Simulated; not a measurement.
# C14H9Br at 5 levels of theory: results, times and hardware

C14H9Br (SMILES Brc1cccc2cc3ccccc3cc12) has 24 atoms, and is taken here as neutral and with spin multiplicity 1. A run at the MP2/def2-SVP level (273 basis functions) needed 18 s, on 4 threads of an Arm Neoverse V1, building on an earlier run. Every run below took under a minute.

Neighbour distances: C–Br 1.89 Å, C–C 1.37 to 1.44 Å, C–H 1.09 Å. Single points, run with an electronic-structure code. Settings: no search from other starts. Each one ran with 4 threads of an Arm Neoverse V1.
- PBE-D4 (def2-TZVP, 536 functions; started from an earlier run; also forces): 20 s; energy −3112.22974 hartree, HOMO–LUMO gap 2.29 eV, dipole 1.62 D
- r²SCAN-D4 (def2-TZVP, 536 functions; started from an earlier run): 31 s; energy −3112.96043 hartree, HOMO–LUMO gap 2.47 eV
- HF (STO-3G, 97 functions): 1.3 s; energy −3073.56140 hartree, HOMO–LUMO gap 9.52 eV
- PBE0-D4 (def2-TZVP, 536 functions; started from an earlier run; also forces): 54 s; energy −3112.35975 hartree, HOMO–LUMO gap 3.78 eV, dipole 1.73 D
- MP2 (def2-SVP, 273 functions; 23 frozen orbitals; started from an earlier run): 18 s; energy −3109.15249 hartree, correlation energy −2.03844 hartree

No ratio to PBE-D4/def2-TZVP is drawn for r²SCAN-D4/def2-TZVP, PBE0-D4/def2-TZVP or MP2/def2-SVP, because of different settings or a start from an earlier run.

The MP2/def2-SVP run was launched with `dft run in.yaml --threads 4 --pin off --events-out ev --progress --plain --max-ram 6963MiB`.

Each time is the wall time of a single run on a host shared with other jobs, which makes it rough. The times of the program are those of a development build of December 2026. The results hold for the settings shown, and need not be converged.
